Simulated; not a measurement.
# How long does HSE06 take for Mo18Te35F?

The system is a supercell of composition Mo18Te35F with a charge of −1 per cell. A run at the HSE06 level (54 atoms, 1×1×1 shifted k mesh) took 48 s, on one NVIDIA H100 GPU and 2 threads of an AMD EPYC 7R13 (Zen 3), building on an earlier run. Every run below took under a minute.

Cell: 54 atoms, edges of 10.419, 10.419 and 13.773 Å, angles of 90°, 90° and 120°, 23.98 Å³ per atom. Single points with forces, computed with an electronic-structure code. Settings: a 1×1×1 shifted k mesh; no spin polarisation. Each run used one NVIDIA H100 GPU and 2 threads of an AMD EPYC 7R13 (Zen 3).
- PBE (plane waves to 550 eV with PAW (an earlier set)): 9.2 s; gap 0.31 eV, largest force 0.022 eV/Å
- r²SCAN (plane waves to 500 eV with PAW (an earlier set)): 9.8 s; gap 0.36 eV, largest force 0.354 eV/Å
- HSE06 (plane waves to 420 eV with PAW (an earlier set); started from an earlier run; also populations and analysis of states): 48 s; gap 0.64 eV, largest force 0.645 eV/Å

No ratio to PBE is drawn for r²SCAN or HSE06, since the runs differ in settings. At one k point in this cell, the results of HSE06 may be off.

Times are wall-clock times, each measured once on a shared host, where other jobs can slow it. Other jobs may have used the GPU too. The times of the program are those of a development build of December 2026. Gaps lie between the cell's highest filled and lowest empty level on the k mesh. The results hold for the settings shown, and need not be converged.
